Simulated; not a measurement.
The cost of calculations on BGeN

BGeN has 3 atoms, and is taken here as neutral and with spin multiplicity 1. A run at the CCSDT(Q)/cc-pVTZ level (103 basis functions) needed 28 s, on one NVIDIA H100 GPU and 2 threads of an AMD EPYC 7R13 (Zen 3).

Neighbour distances: Ge–N 1.68 Å, B–Ge 1.91 Å. Single points, computed with an electronic-structure code.

Method    Basis                    Energy (hartree)  Correlation energy (hartree)  Wall time  Hardware                                            Notes
PBE       cc-pVTZ (103 functions)  −2156.00675       –                             18 s       1 thread, AMD EPYC 7R13 (Zen 3)                     unrestricted
B97M-V    cc-pVTZ (103 functions)  −2156.01996       –                             62 s       1 thread, AMD EPYC 7R13 (Zen 3)                     unrestricted
r²SCAN    cc-pVTZ (103 functions)  −2156.35749       –                             54 s       1 thread, AMD EPYC 7R13 (Zen 3)                     unrestricted
HF        cc-pVTZ (103 functions)  −2154.33422       –                             26 s       1 thread, AMD EPYC 7R13 (Zen 3)                     unrestricted
B3LYP     cc-pVTZ (103 functions)  −2156.45478       –                             22 s       1 thread, AMD EPYC 7R13 (Zen 3)                     unrestricted
PBE0      cc-pVTZ (103 functions)  −2156.03878       –                             24 s       1 thread, AMD EPYC 7R13 (Zen 3)                     unrestricted
ωB97M-V   cc-pVTZ (103 functions)  −2156.25732       –                             57 s       1 thread, AMD EPYC 7R13 (Zen 3)                     unrestricted
B2PLYP    cc-pVTZ (103 functions)  −2155.92056       –                             28 s       1 thread, AMD EPYC 7R13 (Zen 3)                     16 frozen orbitals; unrestricted
MP2       cc-pVDZ (55 functions)   −2154.46292       −0.21813                      63 s       1 thread, Intel Xeon at 2.5 GHz                     16 frozen orbitals; unrestricted; also forces
RPA@PBE   cc-pVTZ (103 functions)  −2154.87855       −0.66966                      21 s       1 thread, AMD EPYC 7R13 (Zen 3)                     16 frozen orbitals; unrestricted
CCSDT(Q)  cc-pVTZ (103 functions)  −2154.72260       −0.46746                      28 s       1 × NVIDIA H100 + 2 threads, AMD EPYC 7R13 (Zen 3)  16 frozen orbitals

No ratio to PBE/cc-pVTZ is drawn for the higher levels, because of different hardware or settings or searches for a lower state. ⟨S²⟩ of the unrestricted determinant reaches 1.96, against 0.00 for a pure spin state. The T1 diagnostic reaches 0.050, so coupled cluster is less dependable here than usual.

The CCSDT(Q)/cc-pVTZ run was launched with:
    dft run in.yaml --threads 2 --pin off --events-out ev --progress --plain --max-ram 24576MiB --backend cuda --devices 0, --max-vram 18GiB

Times are wall-clock times, each measured once on a shared host, where other jobs can slow it. Other jobs may have used the GPU too. The times of the program are those of a development build of December 2026. Unless noted, its times include a search for a lower state from other starts. The results hold for the settings shown, and need not be converged.
